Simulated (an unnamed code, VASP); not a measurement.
# How long does r²SCAN take for PbSnF4?

The system is a crystal of composition PbSnF4. A relaxation of cell and atoms at the r²SCAN+rVV10 level (6 atoms, 6×6×4 k mesh) took 3.1 min in the unnamed code, on 2 threads of an Intel Xeon Platinum 8259CL (Cascade Lake).

Starting cell: 6 atoms, space group P2/m, edges of 4.381, 3.869 and 6.742 Å, angles of 90°, 91.7° and 90°, 19.04 Å³ per atom. Relaxation of cell and atoms, computed with the unnamed code. Settings: plane waves to 500 eV with PAW; a 6×6×4 k mesh; no spin polarisation. r²SCAN+rVV10 took 3.1 min on 2 threads of an Intel Xeon Platinum 8259CL (Cascade Lake). Result: relaxed volume 16.08 Å³/atom, gap 1.21 eV.

Starting cell: 6 atoms, space group P2/m, edges of 5.372, 3.358 and 5.864 Å, angles of 90°, 90.2° and 90°, 17.63 Å³ per atom. Relaxation of cell and atoms, computed with VASP 6.6.1. Settings: plane waves to 600 eV with PAW (F, Pb_d, Sn_d); a 4×6×4 k mesh; no spin polarisation; PBEsol. Result: relaxed volume 18.13 Å³/atom, gap 1.62 eV.

The r²SCAN+rVV10 run was launched with `dft run input.yaml --threads 2 --pin off --max-ram 2211MiB --backend cpu --events-out ev --progress --plain --runs-dir out`.

Each time is the wall time of a single run on a shared host, where other jobs can slow it. The times of the unnamed code are those of a development build of December 2026. Gaps are read on the k mesh, which can miss the band edges. The results hold for the settings shown, and need not be converged.
